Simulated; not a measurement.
# What PBE and CCSD(T) cost for C6H20HfN4

C6H20HfN4 has 31 atoms, and is taken here as neutral and with spin multiplicity 1. A run at the CCSD(T)/def2-TZVP level (460 basis functions) finished in 2.3 min, on one NVIDIA H100 GPU and 4 threads of an AMD EPYC 7R13 (Zen 3). Every run below took under five minutes.

Neighbour distances include: Hf–N 2.05 to 2.06 Å, Hf–C 2.99 to 3.13 Å, C–N 1.44 Å, N–H 1.02 Å. Single points, run with an electronic-structure code. Settings: core potential. Each one ran with one NVIDIA H100 GPU and 4 threads of an AMD EPYC 7R13 (Zen 3).

| Method | Basis | Energy (hartree) | Dipole (D) | Wall time | Notes |
| --- | --- | --- | --- | --- | --- |
| LDA | def2-TZVPP | −503.82743 | 0.43 | 3.8 s | also forces |
| PBE-D4 | def2-TZVPP | −507.44584 | 0.44 | 4.5 s | also forces |
| B97M-V | def2-TZVPP | −507.98392 | 0.51 | 7.6 s | also forces |
| r²SCAN-D4 | def2-TZVPP | −507.76333 | 0.43 | 6.0 s | also forces |
| B3LYP-D4 | def2-TZVPP | −508.08579 | 0.45 | 4.5 s | also forces |
| PBE0-D4 | def2-TZVPP | −507.46142 | 0.45 | 4.7 s | also forces |
| ωB97M-V | def2-TZVPP | −507.69458 | 0.49 | 8.4 s | also forces |
| B2PLYP | def2-TZVPP | −507.49652 | – | 6.8 s |  |
| MP2 | def2-TZVPP | −506.66814 | – | 3.9 s |  |
| CCSD(T) | def2-TZVP (460 functions) | −506.75165 | – | 2.3 min |  |

No ratio to PBE-D4/def2-TZVPP is drawn for the higher levels, because of different settings or a GPU on a shared host.

Times are wall-clock times, each measured once on a host shared with other jobs, which makes it rough. Other jobs may have used the GPU too. The program was a development build of December 2026, and later builds may differ in speed. Unless noted, its times include a search for a lower state from other starts. The results hold for the settings shown, and need not be converged.
